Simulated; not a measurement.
# The cost of calculations on C4H12O3STi

C4H12O3STi has 21 atoms, and is taken here with a charge of +1 and with spin multiplicity 2. A run at the PBE0-D4/def2-TZVP level (371 basis functions) took 68 s, on 4 threads of an Arm Neoverse V1.

Neighbour distances include: Ti–S 2.31 Å, Ti–O 1.77 to 1.78 Å, C–S 1.84 Å, C–O 1.39 Å. Single points, run with an electronic-structure code. Settings: def2-TZVP (371 functions); unrestricted; no search from other starts. Each one ran with 4 threads of an Arm Neoverse V1.

| Method | Energy (hartree) | Wall time | Notes |
| --- | --- | --- | --- |
| LDA | −1626.53158 | 10 s | started from an earlier run |
| PBE-D4 | −1632.21887 | 21 s | started from an earlier run |
| PBE0-D4 | −1632.25763 | 68 s |  |

No ratio to PBE-D4 is drawn for PBE0-D4, since the runs differ in settings.

The PBE0-D4 run was launched with `dft run in.yaml --threads 4 --pin off --events-out ev --progress --plain --max-ram 6963MiB`.

Each time is the wall time of a single run on a shared host, where other jobs can slow it. The times of the program are those of a development build of December 2026. Results belong to these settings; their convergence is not shown here.
